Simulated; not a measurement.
# CH2AlPTe at 2 levels of theory: results, times and hardware

CH2AlPTe has 6 atoms, and is taken here as neutral and with spin multiplicity 1. A run at the r²SCAN-D4/def2-SVP level (86 basis functions) took 4.8 s, on 1 thread of an Intel Xeon at 2.5 GHz (Skylake/Cascade Lake). Every run below took under ten seconds.

Neighbour distances include: Al–Te 2.43 Å, Al–P 2.63 Å, C–P 1.61 Å, Al–C 2.12 Å. Single points, run with an electronic-structure code. Each one ran with 1 thread of an Intel Xeon at 2.5 GHz (Skylake/Cascade Lake).

| Method | Basis | Energy (hartree) | Wall time | Notes |
| --- | --- | --- | --- | --- |
| r²SCAN-D4 | def2-SVP (86 functions) | −890.88580 | 4.8 s | no search from other starts; core potential |
| HF | STO-3G (52 functions) | −7161.51856 | 2.2 s |  |

No ratio is drawn from the two times, since the runs differ in settings.

The r²SCAN-D4/def2-SVP run was launched with `dft run input.yaml --threads 1 --pin off --max-ram 2610MiB --events-out events.jsonl --progress --plain --runs-dir runs`.

Each time is the wall time of a single run on a host shared with other jobs, which makes it rough. The program was a development build of December 2026, and later builds may differ in speed. Unless noted, its times include a search for a lower state from other starts. The results hold for the settings shown, and need not be converged.
